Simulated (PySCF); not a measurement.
# How long does PBE0 take for C7H11N?

C7H11N (SMILES C=CC=C(C=C)CN) has 19 atoms, and is taken here as neutral and with spin multiplicity 1. A TDDFT calculation at the PBE0/def2-SVPD level (248 basis functions) finished in 61 s in PySCF, on 1 thread of an Intel Xeon Platinum 8375C (Ice Lake). Every run below took under five minutes.

Neighbour distances: C–N 1.46 Å, C–C 1.33 to 1.51 Å, N–H 1.01 Å, C–H 1.08 to 1.10 Å. TDDFT calculations with polarisability, computed with PySCF 2.14.0 (with in-house routines). Settings: density fitting.

| Method | Basis | Lowest singlet excitation (eV) | HOMO–LUMO gap (eV) | Wall time | Hardware | Notes |
| --- | --- | --- | --- | --- | --- | --- |
| BP86 | cc-pVDZ (167 functions) | 3.07 | 2.95 | 29 s | 1 thread, Intel Xeon Platinum 8488C (Sapphire Rapids) | 3 singlets |
| PBE0 | def2-SVPD (248 functions) | 4.40 | 4.79 | 61 s | 1 thread, Intel Xeon Platinum 8375C (Ice Lake) | 6 singlets and 2 triplets |
| ωB97X-D | 6-31G-J (140 functions) | 4.91 | 8.25 | 29 s | 1 thread, Intel Xeon Platinum 8375C (Ice Lake) | 1 singlet and 5 triplets |

No ratio to BP86/cc-pVDZ is drawn for PBE0/def2-SVPD or ωB97X-D/6-31G-J, since the runs differ in hardware and settings.

Times are wall-clock times, each measured once on a host shared with other jobs, which makes it rough. Results belong to these settings; their convergence is not shown here.
